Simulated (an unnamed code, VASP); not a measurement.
# The cost of calculations on Zn2SeS

The system is a crystal of composition Zn2SeS. A run at the G₀W₀@PBEsol level (4 atoms, 4×4×4 k mesh) took 17 min in VASP, with 4 MPI ranks on an AMD EPYC 9R45 (Zen 5).

Cell: 4 atoms, space group R3m, edges of 6.771 Å, angles of 33.5°, 21.10 Å³ per atom. Single points, run with VASP 6.6.1. Settings: no spin polarisation.

| Method | Basis | k mesh | Gap (eV) | Pressure (GPa) | Largest force (eV/Å) | Wall time | Hardware | Notes |
| --- | --- | --- | --- | --- | --- | --- | --- | --- |
| LDA | PAW (S, Se, Zn), 520 eV | 5×5×5 | 1.27 | −3.2 | 0.014 | 82 s | 1 MPI rank, AMD EPYC 7R13 (Zen 3) | also forces and stress |
| PBE | PAW (S, Se, Zn), 520 eV | 9×9×9 | 1.49 | 2.5 | 0.044 | 14 min | 1 MPI rank, Intel Xeon Platinum 8375C (Ice Lake) | also forces and stress |
| r²SCAN | PAW (S, Se, Zn), 520 eV | 5×5×5 | 2.04 | 0.2 | 0.033 | 6.9 min | 1 MPI rank, AMD EPYC 7R13 (Zen 3) | also forces and stress |
| B3LYP | PAW (S, Se, Zn), 400 eV | 4×4×4 | 2.94 | 4.1 | 0.051 | 1.9 h | 1 MPI rank, AMD EPYC (Zen 5) | also forces and stress |
| G₀W₀@PBEsol | PAW (S_GW, Se_GW, Zn_GW), 500 eV | 4×4×4 | 2.63 | – | – | 17 min | 4 MPI ranks, AMD EPYC 9R45 (Zen 5) | 370 bands; screening to 150 eV; PRECFOCK = Fast |

No ratio to PBE is drawn for r²SCAN, B3LYP or G₀W₀@PBEsol, since the runs differ in hardware and settings. The gap is 0.77 eV wider with r²SCAN than with LDA. The 2.63 eV of G₀W₀@PBEsol is a quasiparticle gap; its starting point has 1.35 eV. The times of r²SCAN and B3LYP include a first step with PBE, which took 81 s and 43 s. Of the 17 min for G₀W₀@PBEsol, the GW step itself took 15 min. A busy host probably lengthened the runs of LDA and r²SCAN.

The cell is the same as above. Single points with forces and stress, run with the unnamed code. Settings: no spin polarisation.

| Method | Basis | k mesh | Gap (eV) | Pressure (GPa) | Largest force (eV/Å) | Hardware | Notes |
| --- | --- | --- | --- | --- | --- | --- | --- |
| PBE | PAW, 420 eV | 6×6×6 | 1.49 | 2.3 | 0.041 | 2 threads, Intel Xeon 6975P-C (Granite Rapids) |  |
| r²SCAN | PAW, 500 eV | 8×8×8 | 2.04 | 0.1 | 0.017 | 2 threads, Arm Neoverse V1 | also bands on a path and fields on a grid |
| PBE0 | PAW, 420 eV | 6×6×6 | 3.26 | 1.2 | 0.031 | 1 × NVIDIA H100 + 2 threads, AMD EPYC 7R13 (Zen 3) | also bands on a path and fields on a grid |

No ratio to PBE is drawn for r²SCAN or PBE0, since the runs differ in hardware and settings. The gap is 1.77 eV wider with PBE0 than with PBE.

Starting cell: 8 atoms, space group R3m, edges of 3.917, 3.917 and 15.667 Å, angles of 60°, 21.24 Å³ per atom. Relaxations of cell and atoms, computed with the unnamed code. Further output: fields on a grid. Settings: a 9×9×8 k mesh; no spin polarisation.

| Method | Basis | Relaxed volume (Å³/atom) | Gap (eV) | Hardware |
| --- | --- | --- | --- | --- |
| PBE | PAW (an earlier set), 420 eV | 21.82 | 1.30 | 4 threads, Intel Xeon Platinum 8488C (Sapphire Rapids) |
| r²SCAN | PAW (an earlier set), 500 eV | 21.13 | 1.98 | 4 threads, Arm Neoverse V1 |

Each step of the G₀W₀@PBEsol run was launched with `mpirun -np 4 vasp_std > vasp.out`.

Each time is the wall time of a single run on a shared host, where other jobs can slow it. The unnamed code was a development build of December 2026. Gaps are read on the k mesh, which can miss the band edges. Results belong to these settings; their convergence is not shown here.
